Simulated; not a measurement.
# The cost of calculations on TaZn31S32

The system is a supercell of composition TaZn31S32. A run at the HSE06 level (64 atoms, 1×1×1 shifted k mesh) finished in 2.3 min, on one NVIDIA GB300 GPU and 8 threads of an Arm Neoverse V2. Every run below took under five minutes.

Cell: 64 atoms, edges of 10.713 Å, angles of 90°, 19.21 Å³ per atom. Single point with forces, populations and analysis of states, run with an electronic-structure code. Settings: plane waves to 420 eV with PAW; a 1×1×1 shifted k mesh; spin-polarised; symmetry off. HSE06 took 2.3 min on one NVIDIA GB300 GPU and 8 threads of an Arm Neoverse V2. Result: largest force 0.412 eV/Å.

At one k point in this cell, the results of HSE06 may be off.

Starting cell: 64 atoms, edges of 10.713 Å, angles of 90°, 19.21 Å³ per atom. Its atoms' positions may differ from those above. Relaxation of the atoms, computed with an electronic-structure code. Further output: populations. Settings: plane waves to 420 eV with PAW; a 1×1×1 shifted k mesh; spin-polarised; symmetry off. PBEsol took 27 s on one NVIDIA GB300 GPU and 8 threads of an Arm Neoverse V2. Result: gap 0.10 eV, net moment 1.00 μB.

The HSE06 run was launched with `dft run in.yaml --threads 8 --pin off --max-ram 118750MiB --runs-dir r --events-out ev --progress --plain --backend cuda --devices 0,`.

Each time is the wall time of a single run on a shared host, where other jobs can slow it. Other jobs may have used the GPU too. The program was a development build of December 2026, and later builds may differ in speed. With spin, its times can include a search for a lower state. Gaps lie between the cell's highest filled and lowest empty level on the k mesh. The results hold for the settings shown, and need not be converged.
